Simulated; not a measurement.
# The cost of calculations on GaAlSnH3

GaAlSnH3 (SMILES [AlH2][Ga][SnH]) has 6 atoms, and is taken here as neutral and with spin multiplicity 2. A run at the r²SCAN-D4/def2-SVP level (91 basis functions) took 1.9 s, on 2 threads of an Intel Xeon 6975P-C (Granite Rapids).

Neighbour distances: Ga–Sn 2.59 Å, Ga–Al 2.65 Å, Sn–H 1.81 Å, Al–H 1.58 to 1.60 Å. Single points, computed with an electronic-structure code. Settings: unrestricted. Each one ran with 2 threads of an Intel Xeon 6975P-C (Granite Rapids).
- r²SCAN-D4 (def2-SVP, 91 functions; no search from other starts; core potential): 1.9 s; energy −2383.05646 hartree
- HF (STO-3G, 57 functions): 15 s; energy −8105.01185 hartree

No cost ratio is given, since the runs differ in settings. ⟨S²⟩ of the unrestricted determinant reaches 1.91, against 0.75 for a pure spin state.

The r²SCAN-D4/def2-SVP run was launched with `dft run input.yaml --threads 2 --pin off --max-ram 4350MiB --events-out events.jsonl --progress --plain --runs-dir runs`.

Times are wall-clock times, each measured once on a host shared with other jobs, which makes it rough. The times of the program are those of a development build of December 2026. Unless noted, its times include a search for a lower state from other starts. Results belong to these settings; their convergence is not shown here.
